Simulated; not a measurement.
# How long does PBE0 take for Si20H27?

Si20H27 has 47 atoms, and is taken here with a charge of +1 and with spin multiplicity 3, which need not be its ground state. A run at the PBE0-D4/def2-SVP level (495 basis functions) took 13 s, on one NVIDIA H100 GPU and 2 threads of an AMD EPYC 7R13 (Zen 3).

Neighbour distances: Si–Si 2.28 to 2.44 Å, Si–H 1.50 to 1.51 Å. Single points, computed with an electronic-structure code. Settings: unrestricted; no search from other starts. Each run used one NVIDIA H100 GPU and 2 threads of an AMD EPYC 7R13 (Zen 3).
- PBE-D4 (def2-SVP, 495 functions; density fitting; started from an earlier run): 12 s; energy −5801.29051 hartree
- PBE0-D4 (def2-SVP, 495 functions; density fitting): 13 s; energy −5801.87195 hartree
- r²SCAN0 (STO-3G, 207 functions; also forces): 25 s; energy −5738.86319 hartree

No ratio to PBE-D4/def2-SVP is drawn for PBE0-D4/def2-SVP or r²SCAN0/STO-3G, since the runs differ in settings.

The PBE0-D4/def2-SVP run was launched with `dft run in.yaml --threads 2 --pin off --events-out ev --progress --plain --max-ram 32768MiB --backend cuda --devices 0, --max-vram 18GiB`.

Times are wall-clock times, each measured once on a host shared with other jobs, which makes it rough. Other jobs may have used the GPU too. The times of the program are those of a development build of December 2026. Results belong to these settings; their convergence is not shown here.
